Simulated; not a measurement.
# Timings for CH2ClFGa: r²SCAN, CCSD(T) and more

CH2ClFGa (SMILES [CH2-][Ga]([F])[Cl]) has 6 atoms, and is taken here with a charge of −1 and with spin multiplicity 1. A run at the CCSD(T)/def2-SVPD level (124 basis functions) took 20 s, on 2 threads of an Arm Neoverse V2. Every run below took under a minute.

Neighbour distances: Ga–Cl 2.27 Å, Ga–F 1.82 Å, Ga–C 1.84 Å, C–H 1.10 Å. Single points, run with an electronic-structure code. Each run used 2 threads of an Arm Neoverse V2.
- PBE0 (def2-TZVPD, 195 functions; also forces): 6.9 s; energy −2523.85124 hartree, HOMO–LUMO gap 3.87 eV
- MP2 (def2-TZVPPD, 216 functions; 16 frozen orbitals): 5.1 s; energy −2522.24846 hartree, correlation energy −0.86273 hartree
- CCSD(T) (def2-SVPD, 124 functions; 16 frozen orbitals): 20 s; energy −2521.58740 hartree, correlation energy −0.76062 hartree

No ratio to PBE0/def2-TZVPD is drawn for MP2/def2-TZVPPD or CCSD(T)/def2-SVPD, since the runs differ in settings.

Another geometry was used too. Neighbour distances: Ga–Cl 2.22 Å, Ga–F 1.86 Å, Ga–C 1.97 Å, C–H 1.11 Å. Single point, run with an electronic-structure code. Settings: def2-SVPD (124 functions); no search from other starts. r²SCAN-D4 took 2.5 s on 2 threads of an Arm Neoverse V2. Result: energy −2523.73771 hartree, HOMO–LUMO gap 3.23 eV.

The CCSD(T)/def2-SVPD run was launched with `dft run input.yaml --threads 2 --pin off --max-ram 4350MiB --events-out events.jsonl --progress --plain --runs-dir runs`.

Each time is the wall time of a single run on a host shared with other jobs, which makes it rough. The times of the program are those of a development build of December 2026. Unless noted, its times include a search for a lower state from other starts. Results belong to these settings; their convergence is not shown here.
